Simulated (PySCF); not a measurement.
# What BP86 and B3LYP cost for C5H7S2Tb

C5H7S2Tb has 15 atoms, and is taken here as neutral and with spin multiplicity 1. A run at the B3LYP level (174 basis functions) needed 11 s in PySCF, on 4 threads of an Arm Neoverse V1, building on an earlier run. Every run below took under a minute.

Neighbour distances include: Tb–S 2.61 to 2.62 Å, Tb–C 2.65 to 2.66 Å, C–C 1.41 to 1.42 Å, S–H 1.36 Å. Single points with forces, computed with PySCF 2.14.0. Settings: Tb lcecp-1-SVP with ECP54, C def2-SVP, H def2-SVP, S def2-SVP (174 functions); density fitting; 8 f electrons in the core, outside the multiplicity; started from an earlier run. Each one ran with 4 threads of an Arm Neoverse V1.

| Method | Energy (hartree) | HOMO–LUMO gap (eV) | Dipole (D) | Wall time |
| --- | --- | --- | --- | --- |
| BP86 | −1027.50941 | 3.13 | 1.28 | 11 s |
| B3LYP | −1027.41624 | 4.43 | 1.44 | 11 s |

No cost ratio is given, because of a start from an earlier run.

The B3LYP run was launched with `OMP_NUM_THREADS=4 python run.py`.

Each time is the wall time of a single run on a host shared with other jobs, which makes it rough. The results hold for the settings shown, and need not be converged.
